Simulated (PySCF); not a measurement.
# What PBE and ωB97X cost for C5H8FO2

C5H8FO2 (SMILES CC(C)(F)C=C([O-])O) has 16 atoms, and is taken here with a charge of −1 and with spin multiplicity 1. A run at the ωB97X-D3(BJ)/def2-SVPD level (233 basis functions) took 8.1 s in PySCF, on 1 thread of an AMD EPYC 9R45 (Zen 5). Every run below took under a minute.

Neighbour distances include: C–F 1.49 Å, C–O 1.25 to 1.40 Å, C–C 1.39 to 1.52 Å, O–H 0.97 Å. Single points, run with PySCF 2.14.0 (with in-house routines). Settings: density fitting. Each one ran with 1 thread of an AMD EPYC 9R45 (Zen 5).

| Method | Basis | Energy (hartree) | HOMO–LUMO gap (eV) | Wall time |
| --- | --- | --- | --- | --- |
| PBE | aug-pcseg-1 (256 functions) | −445.13274 | 1.95 | 34 s |
| ωB97X-D3(BJ) | def2-SVPD (233 functions) | −445.52721 | 8.55 | 8.1 s |

No cost ratio is given, since the runs differ in settings. The highest filled level lies above zero in at least one run, where the extra charge is then held only by the finite basis.

Times are wall-clock times, each measured once on a host shared with other jobs, which makes it rough. The results hold for the settings shown, and need not be converged.
